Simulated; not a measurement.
Al3H2: results and run times by method

Al3H2 has 5 atoms, and is taken here as neutral and with spin multiplicity 2. A run at the CCSD(T)/def2-TZVPD level (147 basis functions) needed 13 s, on 4 threads of an Arm Neoverse V1, building on an earlier run.

Neighbour distances: Al–Al 2.50 to 2.78 Å, Al–H 1.60 Å. Single points, computed with an electronic-structure code. Settings: unrestricted; no search from other starts. Each run used 4 threads of an Arm Neoverse V1.

Method      Basis                       Energy (hartree)  Correlation energy (hartree)  Wall time  Notes
LDA         def2-TZVP (123 functions)   −725.27988        –                             0.70 s     started from an earlier run
PBE-D4      def2-TZVP (123 functions)   −728.04208        –                             1.5 s      started from an earlier run
r²SCAN-D4   def2-TZVP (123 functions)   −728.35984        –                             4.1 s      started from an earlier run
HF          6-31G (43 functions)        −726.75845        –                             0.25 s
LC-ωPBE     def2-TZVP (123 functions)   −728.16127        –                             4.7 s      started from an earlier run
r²SCANh-D4  def2-TZVP (123 functions)   −728.35292        –                             4.5 s      started from an earlier run
ωB97M-V     def2-TZVP (123 functions)   −728.37521        –                             6.5 s      started from an earlier run
MP2         def2-TZVP (123 functions)   −727.05390        −0.19039                      1.0 s      15 frozen orbitals; started from an earlier run
RPA@PBE     def2-TZVP (123 functions)   −727.24794        −0.42515                      1.9 s      15 frozen orbitals; started from an earlier run
CCSD(T)     def2-TZVPD (147 functions)  −727.11717        −0.25314                      13 s       15 frozen orbitals; started from an earlier run

No ratio to PBE-D4/def2-TZVP is drawn for the higher levels, because of different settings or a start from an earlier run. ⟨S²⟩ of the unrestricted determinant reaches 1.14, against 0.75 for a pure spin state. The T1 diagnostic reaches 0.071, so coupled cluster is less dependable here than usual.

The CCSD(T)/def2-TZVPD run was launched with:
    dft run in.yaml --threads 4 --pin off --events-out ev --progress --plain --max-ram 3916MiB

Times are wall-clock times, each measured once on a host shared with other jobs, which makes it rough. The times of the program are those of a development build of December 2026. The results hold for the settings shown, and need not be converged.
